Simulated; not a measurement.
# Timings for Al13As13H30: PBE, MP2 and more

Al13As13H30 has 56 atoms, and is taken here as neutral and with spin multiplicity 1. A run at the MP2/def2-SVP level (800 basis functions) needed 12 s, on one NVIDIA H100 GPU and 11 threads of an AMD EPYC 7R13 (Zen 3), building on an earlier run. Every run below took under a minute.

Neighbour distances: Al–As 2.43 to 2.53 Å, As–H 1.51 Å, Al–H 1.59 to 1.60 Å. Single points, run with an electronic-structure code. Settings: no search from other starts. Each one ran with one NVIDIA H100 GPU and 11 threads of an AMD EPYC 7R13 (Zen 3).

| Method | Basis | Energy (hartree) | Correlation energy (hartree) | HOMO–LUMO gap (eV) | Dipole (D) | Wall time | Notes |
| --- | --- | --- | --- | --- | --- | --- | --- |
| PBE-D4 | def2-TZVP (1285 functions) | −32230.91888 | – | 3.71 | – | 9.5 s | density fitting; started from an earlier run |
| r²SCAN-D4 | def2-TZVP (1285 functions) | −32236.59642 | – | 4.12 | 9.93 | 13 s | density fitting; started from an earlier run; also forces |
| HF | STO-3G (381 functions) | −31847.01068 | – | 13.86 | – | 2.8 s |  |
| PBE0-D4 | def2-TZVP (1285 functions) | −32232.12427 | – | 5.34 | – | 15 s | density fitting; started from an earlier run |
| MP2 | def2-SVP (800 functions) | −32207.23378 | −4.01149 | – | – | 12 s | 182 frozen orbitals; started from an earlier run |

No ratio to PBE-D4/def2-TZVP is drawn for r²SCAN-D4/def2-TZVP, PBE0-D4/def2-TZVP or MP2/def2-SVP, because of different settings or a start from an earlier run.

The MP2/def2-SVP run was launched with `dft run in.yaml --threads 11 --pin off --events-out ev --progress --plain --max-ram 110592MiB --backend cuda --devices 0, --max-vram 75GiB`.

Each time is the wall time of a single run on a host shared with other jobs, which makes it rough. The program was a development build of December 2026, and later builds may differ in speed. The results hold for the settings shown, and need not be converged.
